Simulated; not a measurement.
# C2H2F: results and run times by method

C2H2F has 5 atoms, and is taken here with a charge of −1 and with spin multiplicity 1. A run at the B3LYP-D4/def2-TZVPPD level (148 basis functions) finished in 2.8 s, on 2 threads of an Arm Neoverse V2.

Neighbour distances: C–F 1.31 Å, C–H 1.11 Å. No bond of normal length joins CH2 and CF, which come within 2.29 Å. Single points, computed with an electronic-structure code. Settings: def2-TZVPPD (148 functions). Each run used 2 threads of an Arm Neoverse V2.

| Method | Energy (hartree) | HOMO–LUMO gap (eV) | Wall time |
| --- | --- | --- | --- |
| PBE-D4 | −176.82002 | – | 3.1 s |
| r²SCAN-D4 | −176.91315 | – | 6.0 s |
| B3LYP-D4 | −177.01943 | – | 2.8 s |
| PBE0-D4 | −176.80039 | 1.76 | 2.7 s |
| ωB97M-V | −176.93529 | – | 12 s |

On like hardware and at like settings, r²SCAN-D4 took about 2.0 times as long as PBE-D4, and ωB97M-V about 3.8 times. The highest filled level lies above zero in at least one run, where the extra charge is then held only by the finite basis.

The B3LYP-D4 run was launched with `dft run in.yaml --threads 2 --pin off --events-out ev --progress --plain --max-ram 4352MiB`.

Each time is the wall time of a single run on a host shared with other jobs, which makes it rough. The times of the program are those of a development build of December 2026. Unless noted, its times include a search for a lower state from other starts. The results hold for the settings shown, and need not be converged.
